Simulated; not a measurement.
# Hf4Si3 at 6 levels of theory: results, times and hardware

Hf4Si3 has 7 atoms, and is taken here as neutral and with spin multiplicity 1. A run at the CCSD(T)/def2-SVP level (182 basis functions) needed 4.7 min, on 4 threads of an Arm Neoverse V1, building on an earlier run.

Neighbour distances: Hf–Hf 2.73 to 2.93 Å, Hf–Si 2.56 to 2.79 Å, Si–Si 2.44 to 2.75 Å. Single points, computed with an electronic-structure code. Settings: no search from other starts; core potential; started from an earlier run. Each run used 4 threads of an Arm Neoverse V1.
- BLYP-D4 (def2-TZVP, 271 functions): 11 s; energy −1060.38519 hartree, HOMO–LUMO gap 0.60 eV
- PBE-D4 (def2-TZVP, 271 functions; also forces): 11 s; energy −1060.17097 hartree, HOMO–LUMO gap 0.61 eV, dipole 5.23 D
- r²SCAN-D4 (def2-TZVP, 271 functions): 23 s; energy −1060.46889 hartree, HOMO–LUMO gap 0.78 eV
- BHLYP-D4 (def2-TZVP, 271 functions): 19 s; energy −1059.95321 hartree, HOMO–LUMO gap 3.00 eV
- PBE0-D4 (def2-TZVP, 271 functions): 16 s; energy −1060.05971 hartree, HOMO–LUMO gap 1.86 eV
- CCSD(T) (def2-SVP, 182 functions; 15 frozen orbitals): 4.7 min; energy −1057.43694 hartree, correlation energy −1.41960 hartree

No ratio to PBE-D4/def2-TZVP is drawn for the higher levels, since the runs differ in settings. The T1 diagnostic reaches 0.050, so coupled cluster is less dependable here than usual.

The CCSD(T)/def2-SVP run was launched with `dft run in.yaml --threads 4 --pin off --events-out ev --progress --plain --max-ram 4787MiB`.

Each time is the wall time of a single run on a shared host, where other jobs can slow it. The times of the program are those of a development build of December 2026. Results belong to these settings; their convergence is not shown here.
